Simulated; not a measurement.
# How long does RPA@PBE take for Li2Sn?

Li2Sn has 3 atoms, and is taken here with a charge of −1 and with spin multiplicity 4, which need not be its ground state. A run at the RPA@PBE/def2-TZVPD level (90 basis functions) needed 1.6 s, on 4 threads of an Arm Neoverse V1, building on an earlier run.

Neighbour distances: Li–Sn 2.82 Å, Li–Li 2.76 Å. Single points, computed with an electronic-structure code. Settings: def2-TZVPD (90 functions); unrestricted; no search from other starts; core potential; started from an earlier run. Each one ran with 4 threads of an Arm Neoverse V1.

| Method | Energy (hartree) | Correlation energy (hartree) | Wall time | Notes |
| --- | --- | --- | --- | --- |
| LDA | −228.74482 | – | 0.55 s |  |
| PBE-D4 | −229.31069 | – | 0.95 s |  |
| r²SCAN-D4 | −229.42731 | – | 2.4 s |  |
| HF | −228.27679 | – | 0.90 s |  |
| CAM-B3LYP-D4 | −229.30203 | – | 2.4 s |  |
| LC-ωPBE | −229.34373 | – | 2.5 s |  |
| ωB97M-V | −229.27577 | – | 10 s |  |
| MP2 | −228.63717 | −0.36037 | 0.95 s | 4 frozen orbitals |
| RPA@PBE | −228.84750 | −0.59816 | 1.6 s | 4 frozen orbitals |

No ratio to PBE-D4 is drawn for the higher levels, because of a start from an earlier run. The highest filled level lies above zero in at least one run, where the extra charge is then held only by the finite basis. ⟨S²⟩ of the unrestricted determinant reaches 4.41, against 3.75 for a pure spin state.

The RPA@PBE run was launched with `dft run in.yaml --threads 4 --pin off --events-out ev --progress --plain --max-ram 3916MiB`.

Times are wall-clock times, each measured once on a shared host, where other jobs can slow it. The times of the program are those of a development build of December 2026. The results hold for the settings shown, and need not be converged.
